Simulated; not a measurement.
# How long does HSE06 take for B4As3N?

The system is a crystal of composition B4As3N. A run at the HSE06 level (8 atoms, 6×6×4 k mesh) took 4.4 min, on 4 threads of an Arm Neoverse V1. Every run below took under five minutes.

Cell: 8 atoms, space group Cm, edges of 5.504, 5.504 and 5.556 Å, angles of 99.5°, 99.5° and 34°, 11.60 Å³ per atom. Single points with forces, stress and bands on a path, run with an electronic-structure code. Settings: no spin polarisation. Hardware for each run: 4 threads of an Arm Neoverse V1.
- PBE (plane waves to 420 eV with PAW; 8×8×6 mesh): 18 s; gap 0.04 eV, pressure 2.2 GPa, largest force 0.181 eV/Å
- r²SCAN (plane waves to 500 eV with PAW; 8×8×6 mesh): 26 s; gap 0.18 eV, pressure 0.0 GPa, largest force 0.002 eV/Å
- HSE06 (plane waves to 420 eV with PAW; 6×6×4 mesh): 4.4 min; gap 0.73 eV, pressure −1.8 GPa, largest force 0.210 eV/Å

No ratio to PBE is drawn for r²SCAN or HSE06, since the runs differ in settings.

Starting cell: 8 atoms, space group Cm, edges of 5.529, 5.529 and 5.583 Å, angles of 99.5°, 99.5° and 34°, 11.76 Å³ per atom. Relaxation of cell and atoms, run with an electronic-structure code. Further output: fields on a grid. Settings: plane waves to 500 eV with PAW; an 8×8×4 k mesh; no spin polarisation. r²SCAN took 80 s on 4 threads of an Arm Neoverse V1. Result: relaxed volume 11.60 Å³/atom, gap 0.18 eV.

The HSE06 run was launched with `dft run input.yaml --threads 4 --pin off --max-ram 6451MiB --backend cpu --events-out ev --progress --plain --runs-dir out`.

Times are wall-clock times, each measured once on a host shared with other jobs, which makes it rough. The times of the program are those of a development build of December 2026. Gaps are read on the k mesh, which can miss the band edges. The results hold for the settings shown, and need not be converged.
